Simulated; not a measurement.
# The cost of calculations on LiSiH2S

LiSiH2S has 5 atoms, and is taken here as neutral and with spin multiplicity 2. A run at the CCSD(T)/def2-TZVPP level (131 basis functions) needed 17 s, on 2 threads of an Arm Neoverse V2.

Neighbour distances include: Si–S 2.31 Å, Li–S 2.29 Å, Li–Si 2.45 Å, S–H 1.34 Å. Single points, run with an electronic-structure code. Settings: def2-TZVPP (131 functions); unrestricted. Each one ran with 2 threads of an Arm Neoverse V2.

| Method | Energy (hartree) | Correlation energy (hartree) | Wall time | Notes |
| --- | --- | --- | --- | --- |
| PBE-D4 | −696.08893 | – | 2.0 s |  |
| r²SCAN-D4 | −696.37064 | – | 3.8 s |  |
| B3LYP-D4 | −696.48157 | – | 2.0 s |  |
| PBE0-D4 | −696.15159 | – | 2.1 s |  |
| ωB97M-V | −696.37026 | – | 9.0 s |  |
| CCSD(T) | −695.48584 | −0.38344 | 17 s | 10 frozen orbitals |

No ratio to PBE-D4 is drawn for the higher levels, because of different settings or searches for a lower state.

The CCSD(T) run was launched with `dft run in.yaml --threads 2 --pin off --events-out ev --progress --plain --max-ram 4352MiB`.

Times are wall-clock times, each measured once on a host shared with other jobs, which makes it rough. The times of the program are those of a development build of December 2026. Unless noted, its times include a search for a lower state from other starts. Results belong to these settings; their convergence is not shown here.
